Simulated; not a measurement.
# C9H5NO4Ru at 11 levels of theory: results, times and hardware

C9H5NO4Ru (SMILES [O+]#[C][Ru-5]([C]#[O+])([C]#[O+])([C]#[O+])[n+]1ccccc1) has 20 atoms, and is taken here as neutral and with spin multiplicity 1. A run at the CCSD(T)/def2-TZVPP level (560 basis functions) finished in 1.7 min, on one NVIDIA H100 GPU and 11 threads of an AMD EPYC 7R13 (Zen 3). Every run below took under five minutes.

Neighbour distances include: Ru–N 2.26 Å, Ru–C 1.89 to 1.93 Å, C–O 1.14 to 1.15 Å, C–N 1.34 Å. Single points, run with an electronic-structure code. Settings: core potential. Each one ran with one NVIDIA H100 GPU and 11 threads of an AMD EPYC 7R13 (Zen 3).

| Method | Basis | Energy (hartree) | Correlation energy (hartree) | HOMO–LUMO gap (eV) | Dipole (D) | Wall time | Notes |
| --- | --- | --- | --- | --- | --- | --- | --- |
| LDA | def2-TZVPP (560 functions) | −791.10181 | – | 1.98 | – | 2.3 s |  |
| revPBE-D4 | def2-TZVPP (560 functions) | −796.89520 | – | 1.96 | – | 2.5 s |  |
| B97M-V | def2-TZVPP (560 functions) | −796.84324 | – | 2.21 | – | 3.3 s |  |
| r²SCAN-D4 | def2-TZVPP (560 functions) | −796.62975 | – | 2.25 | 7.75 | 3.0 s | also forces |
| HSE06-D4 | def2-TZVPP (560 functions) | −796.10344 | – | 3.13 | – | 3.0 s |  |
| PBE0-D4 | def2-TZVPP (560 functions) | −796.13858 | – | 3.90 | – | 2.5 s |  |
| r²SCAN0-D4 | def2-TZVPP (560 functions) | −796.43883 | – | 4.10 | – | 2.7 s |  |
| B2PLYP | def2-TZVPP (560 functions) | −796.34883 | – | – | – | 3.8 s | 14 frozen orbitals |
| MP2 | def2-QZVPP (1036 functions) | −795.57997 | −3.47298 | – | – | 7.5 s | 14 frozen orbitals |
| RPA@PBE | def2-TZVPP (560 functions) | −796.59471 | −4.71444 | – | – | 4.6 s | 14 frozen orbitals |
| CCSD(T) | def2-TZVPP (560 functions) | −795.38624 | −3.31244 | – | – | 1.7 min | 14 frozen orbitals |

No ratio to LDA/def2-TZVPP is drawn for the higher levels, because of different settings or a GPU on a shared host.

The CCSD(T)/def2-TZVPP run was launched with `dft run in.yaml --threads 11 --pin off --events-out ev --progress --plain --max-ram 110592MiB --backend cuda --devices 0, --max-vram 75GiB`.

Each time is the wall time of a single run on a shared host, where other jobs can slow it. The times of the program are those of a development build of December 2026. Unless noted, its times include a search for a lower state from other starts. The results hold for the settings shown, and need not be converged.
